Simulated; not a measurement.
What PBE and r²SCAN cost for ScGaAs2

The system is a crystal of composition ScGaAs2. A run at the r²SCAN level (4 atoms, 6×6×6 k mesh) took 11 s, on 2 threads of an Arm Neoverse V1. Every run below took under a minute.

Cell: 4 atoms, space group P4/mmm, edges of 3.801, 3.801 and 5.597 Å, angles of 90°, 20.22 Å³ per atom. Single points with forces, stress and bands on a path, computed with an electronic-structure code. Settings: a 6×6×6 k mesh; no spin polarisation. Each one ran with 2 threads of an Arm Neoverse V1.

Method  Basis        Gap (eV)  Pressure (GPa)  Wall time  Notes
PBE     PAW, 420 eV  none      1.5             5.2 s
r²SCAN  PAW, 500 eV  none      0.0             11 s       also fields on a grid

No ratio is drawn from the two times, since the runs differ in settings.

Starting cell: 4 atoms, space group P4/mmm, edges of 3.817, 3.817 and 5.663 Å, angles of 90°, 20.62 Å³ per atom. Relaxation of cell and atoms, run with an electronic-structure code. Settings: plane waves to 500 eV with PAW; a 6×6×4 k mesh; no spin polarisation. r²SCAN took 32 s on 2 threads of an Arm Neoverse V1. Result: relaxed volume 20.22 Å³/atom, no gap.

The r²SCAN (single point) run was launched with:
    dft run input.yaml --threads 2 --pin off --max-ram 2211MiB --backend cpu --events-out ev --progress --plain --runs-dir out

Each time is the wall time of a single run on a host shared with other jobs, which makes it rough. The program was a development build of December 2026, and later builds may differ in speed. Results belong to these settings; their convergence is not shown here.
